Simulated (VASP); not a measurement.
How long does r²SCAN take for Tl2Se?

The system is a periodic cell of composition Tl2Se. A run at the r²SCAN level (3 atoms, 10×10×6 k mesh) finished in 39 min in VASP, with 1 MPI rank on an AMD EPYC (Zen 5).

Cell: 3 atoms, edges of 4.287, 4.290 and 7.251 Å, angles of 107.1°, 90° and 120°, 36.21 Å³ per atom. Single points with forces and stress, run with VASP 6.6.1. Settings: a 10×10×6 k mesh; no spin polarisation.

Method  Basis                   Gap (eV)  Pressure (GPa)  Largest force (eV/Å)  Wall time  Hardware                      Notes
PBE     PAW (Se, Tl_d), 500 eV  0.10      0.0             0.010                 9.0 min    1 MPI rank, Intel Xeon
r²SCAN  PAW (Se, Tl_d), 550 eV  0.31      −0.9            0.046                 39 min     1 MPI rank, AMD EPYC (Zen 5)  also fields on a grid

No cost ratio is given, since the runs differ in hardware and settings. The time of r²SCAN includes a first step with PBE, which took 10 min.

Each step of the r²SCAN run was launched with:
    mpirun -np 1 vasp_std > vasp.out

Times are wall-clock times, each measured once on a host shared with other jobs, which makes it rough. Gaps are read on the k mesh, which can miss the band edges. Results belong to these settings; their convergence is not shown here.
